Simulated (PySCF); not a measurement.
# How long does PBE0 take for C9H14O?

C9H14O (SMILES CC(C)C1CCC=CC1=O) has 24 atoms, and is taken here as neutral and with spin multiplicity 1. An NMR calculation at the PBE0/pcSseg-1 level (240 basis functions) needed 46 s in PySCF, on 1 thread of an AMD EPYC 7B13 (Zen 3).

Neighbour distances: C–O 1.21 Å, C–C 1.33 to 1.55 Å, C–H 1.08 to 1.10 Å. NMR calculation, run with PySCF 2.14.0 (with in-house routines). Settings: pcSseg-1 (240 functions); density fitting. PBE0 took 46 s on 1 thread of an AMD EPYC 7B13 (Zen 3). Result: mean C shielding 110.3 ppm, mean H shielding 29.47 ppm, HOMO–LUMO gap 5.51 eV.

Neighbour distances: C–O 1.21 Å, C–C 1.33 to 1.55 Å, C–H 1.08 to 1.10 Å. Single point, run with PySCF 2.14.0 (with in-house routines). Settings: pcseg-1 (210 functions); density fitting; continuum solvent, cyclohexane. OPBE took 17 s on 1 thread of an AMD EPYC 7B13 (Zen 3). Result: energy −426.32126 hartree, HOMO–LUMO gap 3.08 eV, dipole 3.97 D.

Times are wall-clock times, each measured once on a shared host, where other jobs can slow it. The results hold for the settings shown, and need not be converged.
